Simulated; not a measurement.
Timings for Mg2Al: PBE, PBE0 and more

Mg2Al has 3 atoms, and is taken here with a charge of +1 and with spin multiplicity 3, which need not be its ground state. A run at the PBE0-D4/def2-TZVP level (101 basis functions) took 1.6 s, on 4 threads of an AMD EPYC 7B13 (Zen 3). Every run below took under ten seconds.

Neighbour distances: Mg–Al 2.73 Å, Mg–Mg 3.09 Å. Single points, computed with an electronic-structure code. Settings: def2-TZVP (101 functions); unrestricted; no search from other starts. Each run used 4 threads of an AMD EPYC 7B13 (Zen 3).

Method     Energy (hartree)  Wall time  Notes
PBE-D4     −641.92370        1.3 s      started from an earlier run
r²SCAN-D4  −642.21472        2.8 s      started from an earlier run
PBE0-D4    −641.97646        1.6 s

No ratio to PBE-D4 is drawn for r²SCAN-D4 or PBE0-D4, because of different settings or a start from an earlier run.

The PBE0-D4 run was launched with:
    dft run in.yaml --threads 4 --pin off --events-out ev --progress --plain --max-ram 3916MiB

Each time is the wall time of a single run on a host shared with other jobs, which makes it rough. The program was a development build of December 2026, and later builds may differ in speed. The results hold for the settings shown, and need not be converged.
